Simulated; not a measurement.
# CH8InN at 2 levels of theory: results, times and hardware

CH8InN (SMILES [CH3][InH2-][NH3+]) has 11 atoms, and is taken here as neutral and with spin multiplicity 3, which need not be its ground state. A run at the PBE0/def2-TZVPD level (202 basis functions) took 39 s, on 2 threads of an Arm Neoverse V1. Every run below took under a minute.

Neighbour distances include: In–N 2.41 Å, In–C 2.18 Å, In–H 1.75 Å, N–H 1.02 Å. Single point, run with an electronic-structure code. Settings: def2-TZVPD (202 functions); unrestricted; core potential. PBE0 took 39 s on 2 threads of an Arm Neoverse V1. Result: energy −287.51963 hartree.

Another geometry was used too. Neighbour distances include: In–N 2.41 Å, In–C 2.20 Å, In–H 1.71 Å, N–H 1.02 Å. Single point, computed with an electronic-structure code. Settings: def2-SVP (94 functions); unrestricted; no search from other starts; core potential. r²SCAN-D4 took 5.1 s on 2 threads of an Arm Neoverse V1. Result: energy −287.51956 hartree.

The PBE0/def2-TZVPD run was launched with `dft run input.yaml --threads 2 --pin off --max-ram 5220MiB --events-out events.jsonl --progress --plain --runs-dir runs`.

Times are wall-clock times, each measured once on a shared host, where other jobs can slow it. The times of the program are those of a development build of December 2026. Unless noted, its times include a search for a lower state from other starts. The results hold for the settings shown, and need not be converged.
